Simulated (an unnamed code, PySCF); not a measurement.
# How long does CCSD take for CH7AlGe?

CH7AlGe (SMILES [CH3][AlH][GeH3]) has 10 atoms, and is taken here as neutral and with spin multiplicity 1. A run at the CCSD/6-31G* level (78 basis functions) finished in 15 s in PySCF, on 1 thread of an Intel Xeon at 2.5 GHz (Skylake/Cascade Lake).

Neighbour distances include: Al–Ge 2.48 Å, Al–C 1.95 Å, Ge–H 1.54 Å, Al–H 1.59 Å. Single points, run with PySCF 2.14.0. Hardware for each run: 1 thread of an Intel Xeon at 2.5 GHz (Skylake/Cascade Lake).

| Method | Basis | Energy (hartree) | Correlation energy (hartree) | HOMO–LUMO gap (eV) | Dipole (D) | Wall time | Notes |
| --- | --- | --- | --- | --- | --- | --- | --- |
| BP86 | 3-21G (58 functions) | −2350.37092 | – | 3.90 | 1.37 | 33 s | also forces |
| HF | def2-SVP (99 functions) | −2358.85055 | – | 10.94 | 1.34 | 23 s | also forces |
| B3LYP | 6-31G* (83 functions) | −2361.51424 | – | 5.27 | 1.35 | 79 s | Cartesian functions; also forces |
| PBE0 | def2-SVP (99 functions) | −2360.93841 | – | 5.67 | 1.32 | 61 s | also forces |
| MP2 | cc-pVDZ (94 functions) | −2359.52246 | −0.33618 | – | – | 52 s | 15 frozen orbitals; also forces |
| CCSD | 6-31G* (78 functions) | −2359.37152 | −0.46450 | – | – | 15 s | 15 frozen orbitals |

On like hardware and at like settings, PBE0/def2-SVP took about 2.7 times as long as HF/def2-SVP. No ratio to HF/def2-SVP is drawn for B3LYP/6-31G*, MP2/cc-pVDZ or CCSD/6-31G*, since the runs differ in settings.

Another geometry was used too. Neighbour distances include: Al–Ge 2.43 Å, Al–C 1.98 Å, Ge–H 1.51 to 1.52 Å, Al–H 1.55 Å. Single point, computed with the unnamed code. Settings: def2-SVP (99 functions); no search from other starts. r²SCAN-D4 result: energy −2361.30353 hartree.

The CCSD/6-31G* run was launched with `OMP_NUM_THREADS=1 python job.py`.

Each time is the wall time of a single run on a host shared with other jobs, which makes it rough. The unnamed code was a development build of December 2026. The results hold for the settings shown, and need not be converged.
